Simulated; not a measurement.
# C2H2FNa: results and run times by method

C2H2FNa has 6 atoms, and is taken here as neutral and with spin multiplicity 1. A run at the r²SCAN-D4/def2-SVP level (67 basis functions) needed 1.1 s, on 2 threads of an Arm Neoverse V1. Every run below took under ten seconds.

Neighbour distances: Na–C 2.25 Å, C–F 1.40 Å, C–C 1.31 Å, C–H 1.08 to 1.09 Å. Single points, run with an electronic-structure code. Each one ran with 2 threads of an Arm Neoverse V1.

| Method | Basis | Energy (hartree) | Wall time | Notes |
| --- | --- | --- | --- | --- |
| r²SCAN-D4 | def2-SVP (67 functions) | −339.17187 | 1.1 s | no search from other starts |
| HF | STO-3G (26 functions) | −333.76939 | 0.08 s |  |

No cost ratio is given, since the runs differ in settings.

The r²SCAN-D4/def2-SVP run was launched with `dft run input.yaml --threads 2 --pin off --max-ram 4350MiB --events-out events.jsonl --progress --plain --runs-dir runs`.

Each time is the wall time of a single run on a host shared with other jobs, which makes it rough. The program was a development build of December 2026, and later builds may differ in speed. Unless noted, its times include a search for a lower state from other starts. The results hold for the settings shown, and need not be converged.
